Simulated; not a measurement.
SnSiNH4Cl at 2 levels of theory: results, times and hardware

SnSiNH4Cl (SMILES N[SiH2][Sn][Cl]) has 8 atoms, and is taken here as neutral and with spin multiplicity 1. A run at the r²SCAN-D4/def2-SVP level (96 basis functions) needed 4.2 s, on 1 thread of an Arm Neoverse V1. Every run below took under ten seconds.

Neighbour distances include: Sn–Cl 2.37 Å, Sn–Si 2.65 Å, Si–N 1.75 Å, Si–H 1.48 to 1.49 Å. Single points, computed with an electronic-structure code. Hardware for each run: 1 thread of an Arm Neoverse V1.

Method     Basis                    Energy (hartree)  HOMO–LUMO gap (eV)  Wall time  Notes
r²SCAN-D4  def2-SVP (96 functions)  −1020.92253       1.71                4.2 s      no search from other starts; core potential
HF         STO-3G (54 functions)    −6759.61221       –                   0.95 s

No ratio is drawn from the two times, since the runs differ in settings.

The r²SCAN-D4/def2-SVP run was launched with:
    dft run input.yaml --threads 1 --pin off --max-ram 2610MiB --events-out events.jsonl --progress --plain --runs-dir runs

Times are wall-clock times, each measured once on a host shared with other jobs, which makes it rough. The times of the program are those of a development build of December 2026. Unless noted, its times include a search for a lower state from other starts. Results belong to these settings; their convergence is not shown here.
